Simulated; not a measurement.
# How long does r²SCAN take for CLiMgN?

CLiMgN (SMILES [Li-]1[C+]=[N][Mg]1) has 4 atoms, and is taken here as neutral and with spin multiplicity 1. A run at the r²SCAN-D4/def2-SVP level (55 basis functions) finished in 2.2 s, on 1 thread of an Intel Xeon at 2.5 GHz (Skylake/Cascade Lake). Every run below took under ten seconds.

Neighbour distances: Mg–N 2.19 Å, Li–Mg 2.50 Å, C–N 1.17 Å, Li–C 2.08 Å. Single points, computed with an electronic-structure code. Each one ran with 1 thread of an Intel Xeon at 2.5 GHz (Skylake/Cascade Lake).

| Method | Basis | Energy (hartree) | Wall time | Notes |
| --- | --- | --- | --- | --- |
| r²SCAN-D4 | def2-SVP (55 functions) | −300.20692 | 2.2 s | no search from other starts |
| HF | STO-3G (24 functions) | −295.61631 | 0.33 s |  |

No cost ratio is given, since the runs differ in settings.

The r²SCAN-D4/def2-SVP run was launched with `dft run input.yaml --threads 1 --pin off --max-ram 2610MiB --events-out events.jsonl --progress --plain --runs-dir runs`.

Times are wall-clock times, each measured once on a host shared with other jobs, which makes it rough. The program was a development build of December 2026, and later builds may differ in speed. Unless noted, its times include a search for a lower state from other starts. Results belong to these settings; their convergence is not shown here.
